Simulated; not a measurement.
The cost of calculations on C2H4FMg

C2H4FMg has 8 atoms, and is taken here with a charge of −1 and with spin multiplicity 1. A run at the r²SCAN-D4/def2-SVPD level (116 basis functions) finished in 1.6 s, on 2 threads of an Arm Neoverse V1. Every run below took under ten seconds.

Neighbour distances: Mg–F 1.81 Å, C–C 1.20 Å, Mg–H 1.69 Å, C–H 1.05 to 1.06 Å. No bond of normal length joins C2H2 and MgH2F, which come within 2.23 Å. Single points, computed with an electronic-structure code. Each run used 2 threads of an Arm Neoverse V1.

Method     Basis                      Energy (hartree)  Wall time  Notes
r²SCAN-D4  def2-SVPD (116 functions)  −378.20291        1.6 s      no search from other starts
HF         STO-3G (28 functions)      −371.96119        0.10 s

No cost ratio is given, since the runs differ in settings.

The r²SCAN-D4/def2-SVPD run was launched with:
    dft run input.yaml --threads 2 --pin off --max-ram 4350MiB --events-out events.jsonl --progress --plain --runs-dir runs

Times are wall-clock times, each measured once on a host shared with other jobs, which makes it rough. The times of the program are those of a development build of December 2026. Unless noted, its times include a search for a lower state from other starts. Results belong to these settings; their convergence is not shown here.
